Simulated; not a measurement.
# The cost of calculations on C2HSi2

C2HSi2 (SMILES [C]#C[Si]#[SiH]) has 5 atoms, and is taken here as neutral and with spin multiplicity 2. A run at the r²SCAN-D4/def2-SVP level (69 basis functions) took 1.7 s, on 1 thread of an Intel Xeon 6975P-C (Granite Rapids).

Neighbour distances: Si–Si 2.21 Å, Si–C 1.79 Å, C–C 1.26 Å, Si–H 1.53 Å. Single points, computed with an electronic-structure code. Settings: unrestricted. Each one ran with 1 thread of an Intel Xeon 6975P-C (Granite Rapids).

| Method | Basis | Energy (hartree) | Wall time | Notes |
| --- | --- | --- | --- | --- |
| r²SCAN-D4 | def2-SVP (69 functions) | −655.20740 | 1.7 s | no search from other starts |
| HF | STO-3G (29 functions) | −646.26844 | 1.4 s |  |

No cost ratio is given, since the runs differ in settings. ⟨S²⟩ of the unrestricted determinant reaches 2.22, against 0.75 for a pure spin state.

The r²SCAN-D4/def2-SVP run was launched with `dft run input.yaml --threads 1 --pin off --max-ram 2610MiB --events-out events.jsonl --progress --plain --runs-dir runs`.

Each time is the wall time of a single run on a shared host, where other jobs can slow it. The program was a development build of December 2026, and later builds may differ in speed. Unless noted, its times include a search for a lower state from other starts. Results belong to these settings; their convergence is not shown here.
